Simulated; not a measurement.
What PBE and CCSD(T) cost for Zr3O5

Zr3O5 has 8 atoms, and is taken here as neutral and with spin multiplicity 1. A run at the CCSD(T)/def2-SVP level (163 basis functions) needed 3.7 min, on 4 threads of an Intel Xeon at 2.5 GHz, building on an earlier run. Every run below took under five minutes.

Neighbour distances: Zr–Zr 3.09 to 3.26 Å, Zr–O 1.76 to 2.10 Å. Single points, run with an electronic-structure code. Settings: no search from other starts; core potential. Hardware for each run: 4 threads of an Intel Xeon at 2.5 GHz.

Method     Basis                      Energy (hartree)  Correlation energy (hartree)  HOMO–LUMO gap (eV)  Dipole (D)  Wall time  Notes
PBE-D4     def2-TZVP (275 functions)  −517.55944        –                             1.60                –           8.6 s      started from an earlier run
r²SCAN-D4  def2-TZVP (275 functions)  −517.76655        –                             1.97                6.64        18 s       started from an earlier run; also forces
BHLYP-D4   def2-TZVP (275 functions)  −517.37441        –                             4.13                –           18 s       started from an earlier run
PBE0-D4    def2-TZVP (275 functions)  −517.42313        –                             2.96                –           19 s       started from an earlier run
ωB97M-V    def2-TZVP (275 functions)  −517.50231        –                             6.00                –           35 s       started from an earlier run
B2PLYP     def2-SVP (163 functions)   −516.73628        –                             –                   –           24 s       5 frozen orbitals; unrestricted
MP2        def2-TZVP (275 functions)  −516.57548        −2.17861                      –                   –           18 s       5 frozen orbitals; started from an earlier run
RPA@PBE    def2-TZVP (275 functions)  −517.32972        −3.09743                      –                   –           23 s       5 frozen orbitals; started from an earlier run
CCSD(T)    def2-SVP (163 functions)   −515.66132        −1.76196                      –                   –           3.7 min    5 frozen orbitals; started from an earlier run

No ratio to PBE-D4/def2-TZVP is drawn for the higher levels, because of different settings or a start from an earlier run.

The CCSD(T)/def2-SVP run was launched with:
    dft run in.yaml --threads 4 --pin off --events-out ev --progress --plain --max-ram 8704MiB

Each time is the wall time of a single run on a host shared with other jobs, which makes it rough. The times of the program are those of a development build of December 2026. Results belong to these settings; their convergence is not shown here.
